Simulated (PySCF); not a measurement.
# How long does B3LYP take for C6H11NSi?

C6H11NSi (SMILES N#CC1CCC[SiH2]C1) has 19 atoms, and is taken here as neutral and with spin multiplicity 1. A run at the B3LYP/def2-SVP level (171 basis functions) finished in 17 s in PySCF, on 1 thread of an Intel Xeon Platinum 8259CL (Cascade Lake).

Neighbour distances include: Si–C 1.90 Å, C–N 1.14 Å, C–C 1.44 to 1.54 Å, Si–H 1.46 to 1.47 Å. NMR calculation with field gradients and fields on a grid, computed with PySCF 2.14.0 (with in-house routines). Settings: pcSseg-1 (198 functions); density fitting; continuum solvent, water. WP04 took 59 s on 1 thread of an Intel Xeon Platinum 8259CL (Cascade Lake). Result: mean C shielding 132.6 ppm, mean H shielding 30.10 ppm, HOMO–LUMO gap 7.91 eV.

The geometry is the same as above. Single point, computed with PySCF 2.14.0 (with in-house routines). Settings: def2-SVP (171 functions); density fitting; continuum solvent, water. B3LYP took 17 s on 1 thread of an Intel Xeon Platinum 8259CL (Cascade Lake). Result: energy −579.22427 hartree, HOMO–LUMO gap 8.49 eV, dipole 4.85 D.

Each time is the wall time of a single run on a shared host, where other jobs can slow it. Results belong to these settings; their convergence is not shown here.
